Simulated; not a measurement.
# Timings for GeAsH: PBE, CCSDTQ and more

GeAsH has 3 atoms, and is taken here with a charge of +1 and with spin multiplicity 2. A run at the CCSDTQ/cc-pVDZ level (59 basis functions) finished in 53 s, on one NVIDIA H100 GPU and 2 threads of an AMD EPYC 7R13 (Zen 3).

Neighbour distances: Ge–As 2.22 Å, As–H 1.60 Å. Single points, run with an electronic-structure code. Settings: cc-pVDZ (59 functions); unrestricted.

| Method | Energy (hartree) | Correlation energy (hartree) | Wall time | Hardware | Notes |
| --- | --- | --- | --- | --- | --- |
| PBE | −4312.43484 | – | 4.5 s | 1 thread, AMD EPYC 7R13 (Zen 3) |  |
| B97M-V | −4312.27052 | – | 19 s | 1 thread, AMD EPYC 7R13 (Zen 3) |  |
| r²SCAN | −4313.05401 | – | 13 s | 1 thread, AMD EPYC 7R13 (Zen 3) |  |
| HF | −4309.78550 | – | 7.5 s | 1 thread, AMD EPYC 7R13 (Zen 3) |  |
| B3LYP | −4313.17197 | – | 7.5 s | 1 thread, AMD EPYC 7R13 (Zen 3) |  |
| PBE0 | −4312.54815 | – | 6.5 s | 1 thread, AMD EPYC 7R13 (Zen 3) |  |
| ωB97M-V | −4312.84632 | – | 25 s | 1 thread, AMD EPYC 7R13 (Zen 3) |  |
| B2PLYP | −4312.24675 | – | 7.0 s | 1 thread, AMD EPYC 7R13 (Zen 3) | 28 frozen orbitals |
| RPA@PBE | −4310.03986 | −0.28702 | 9.0 s | 1 thread, AMD EPYC 7R13 (Zen 3) | 28 frozen orbitals |
| CCSD(T) | −4309.96763 | −0.18213 | 27 s | 1 thread, AMD EPYC 7R13 (Zen 3) | 28 frozen orbitals |
| CCSDT(Q) | −4309.96921 | −0.18370 | 42 s | 1 thread, AMD EPYC 7R13 (Zen 3) | 28 frozen orbitals |
| CCSDTQ | −4309.96924 | −0.18373 | 53 s | 1 × NVIDIA H100 + 2 threads, AMD EPYC 7R13 (Zen 3) | 28 frozen orbitals |

No ratio to PBE is drawn for the higher levels, because of different hardware or searches for a lower state. CCSDTQ lies 1.61 millihartree below CCSD(T).

The CCSDTQ run was launched with `dft run in.yaml --threads 2 --pin off --events-out ev --progress --plain --max-ram 24576MiB --backend cuda --devices 0, --max-vram 18GiB`.

Times are wall-clock times, each measured once on a host shared with other jobs, which makes it rough. Other jobs may have used the GPU too. The times of the program are those of a development build of December 2026. Unless noted, its times include a search for a lower state from other starts. Results belong to these settings; their convergence is not shown here.
